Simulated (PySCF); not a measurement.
# C7H11Cl at 2 levels of theory: results, times and hardware

C7H11Cl (SMILES ClC1C2CCCCC12) has 19 atoms, and is taken here as neutral and with spin multiplicity 1. An NMR calculation at the PBE0/pcSseg-1 level (198 basis functions) finished in 31 s in PySCF, on 1 thread of an AMD EPYC 7R13 (Zen 3).

Neighbour distances: C–Cl 1.76 Å, C–C 1.50 to 1.53 Å, C–H 1.08 to 1.09 Å. NMR calculations with field gradients, computed with PySCF 2.14.0 (with in-house routines). Settings: density fitting. Each run used 1 thread of an AMD EPYC 7R13 (Zen 3).

| Method | Basis | Mean C shielding (ppm) | Mean H shielding (ppm) | HOMO–LUMO gap (eV) | Wall time |
| --- | --- | --- | --- | --- | --- |
| OLYP | IGLO-II (255 functions) | 155.7 | 30.46 | 5.82 | 60 s |
| PBE0 | pcSseg-1 (198 functions) | 158.8 | 30.21 | 8.23 | 31 s |

No cost ratio is given, since the runs differ in settings.

Each time is the wall time of a single run on a shared host, where other jobs can slow it. Results belong to these settings; their convergence is not shown here.
